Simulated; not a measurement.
How long does r²SCAN take for MoHOF5?

MoHOF5 has 8 atoms, and is taken here as neutral and with spin multiplicity 1. A run at the r²SCAN-D4/def2-SVP level (120 basis functions) took 4.2 s, on 2 threads of an Intel Xeon Platinum 8259CL (Cascade Lake). Every run below took under ten seconds.

Neighbour distances: Mo–F 1.74 to 1.75 Å, Mo–O 1.64 Å, F–H 0.95 Å. No bond of normal length joins MoOF4 and HF, which come within 1.90 Å. Single points, run with an electronic-structure code. Each run used 2 threads of an Intel Xeon Platinum 8259CL (Cascade Lake).

Method     Basis                     Energy (hartree)  HOMO–LUMO gap (eV)  Wall time  Notes
r²SCAN-D4  def2-SVP (120 functions)  −642.78790        4.55                4.2 s      no search from other starts; core potential
HF         STO-3G (58 functions)     −4500.72692       –                   1.6 s

No cost ratio is given, since the runs differ in settings.

The r²SCAN-D4/def2-SVP run was launched with:
    dft run input.yaml --threads 2 --pin off --max-ram 5220MiB --events-out events.jsonl --progress --plain --runs-dir runs

Each time is the wall time of a single run on a host shared with other jobs, which makes it rough. The times of the program are those of a development build of December 2026. Unless noted, its times include a search for a lower state from other starts. Results belong to these settings; their convergence is not shown here.
